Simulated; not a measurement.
# FeS2 at 8 levels of theory: results, times and hardware

FeS2 has 3 atoms, and is taken here with a charge of −1 and with spin multiplicity 2. A run at the PBE-QIDH/def2-TZVPD level (140 basis functions) took 1.8 min, on 2 threads of an AMD EPYC 7571, building on an earlier run. Every run below took under five minutes.

Neighbour distances: Fe–S 2.23 to 2.28 Å, S–S 2.08 Å. Single points, run with an electronic-structure code. Settings: unrestricted; no search from other starts. Hardware for each run: 2 threads of an AMD EPYC 7571.

| Method | Basis | Energy (hartree) | Wall time | Notes |
| --- | --- | --- | --- | --- |
| BLYP-D4 | def2-TZVPD (140 functions) | −2060.25418 | 43 s | started from an earlier run |
| PBE-D4 | def2-TZVPD (140 functions) | −2059.61231 | 44 s | started from an earlier run |
| r²SCAN-D4 | def2-TZVPD (140 functions) | −2060.10099 | 79 s | started from an earlier run |
| HF | STO-3G (36 functions) | −2035.16584 | 9.0 s |  |
| CAM-B3LYP-D4 | def2-TZVPD (140 functions) | −2060.25007 | 68 s | started from an earlier run |
| PBE0-D4 | def2-TZVPD (140 functions) | −2059.66259 | 2.0 min | started from an earlier run; also forces |
| r²SCAN0-D4 | def2-TZVPD (140 functions) | −2060.04319 | 2.1 min | started from an earlier run |
| PBE-QIDH | def2-TZVPD (140 functions) | −2059.29669 | 1.8 min | 15 frozen orbitals; started from an earlier run |

No ratio to PBE-D4/def2-TZVPD is drawn for the higher levels, because of different settings or a start from an earlier run. The highest filled level lies above zero in at least one run, where the extra charge is then held only by the finite basis. ⟨S²⟩ of the unrestricted determinant reaches 2.77, against 0.75 for a pure spin state.

The PBE-QIDH/def2-TZVPD run was launched with `dft run in.yaml --threads 2 --pin off --events-out ev --progress --plain --max-ram 4352MiB`.

Each time is the wall time of a single run on a host shared with other jobs, which makes it rough. The times of the program are those of a development build of December 2026. Results belong to these settings; their convergence is not shown here.
